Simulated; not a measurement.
# What PBE and CCSD(T) cost for Na6

Na6 has 6 atoms, and is taken here with a charge of +1 and with spin multiplicity 2. A run at the CCSD(T)/def2-SVP level (90 basis functions) finished in 35 s, on 4 threads of an Arm Neoverse V2, building on an earlier run. Every run below took under a minute.

Neighbour distances: Na–Na 3.40 to 3.62 Å. Single points, computed with an electronic-structure code. Settings: unrestricted; no search from other starts; started from an earlier run. Each one ran with 4 threads of an Arm Neoverse V2.

| Method | Basis | Energy (hartree) | Correlation energy (hartree) | Wall time | Notes |
| --- | --- | --- | --- | --- | --- |
| PBE | def2-TZVP (192 functions) | −972.92914 | – | 13 s |  |
| r²SCAN | def2-TZVP (192 functions) | −973.42422 | – | 34 s |  |
| PBE0 | def2-TZVP (192 functions) | −973.01055 | – | 20 s |  |
| CCSD(T) | def2-SVP (90 functions) | −970.71966 | −0.06964 | 35 s | 6 frozen orbitals |

No ratio to PBE/def2-TZVP is drawn for r²SCAN/def2-TZVP, PBE0/def2-TZVP or CCSD(T)/def2-SVP, because of different settings or a start from an earlier run. ⟨S²⟩ of the unrestricted determinant reaches 1.33, against 0.75 for a pure spin state.

The CCSD(T)/def2-SVP run was launched with `dft run in.yaml --threads 4 --pin off --events-out ev --progress --plain --max-ram 3916MiB`.

Times are wall-clock times, each measured once on a host shared with other jobs, which makes it rough. The program was a development build of December 2026, and later builds may differ in speed. The results hold for the settings shown, and need not be converged.
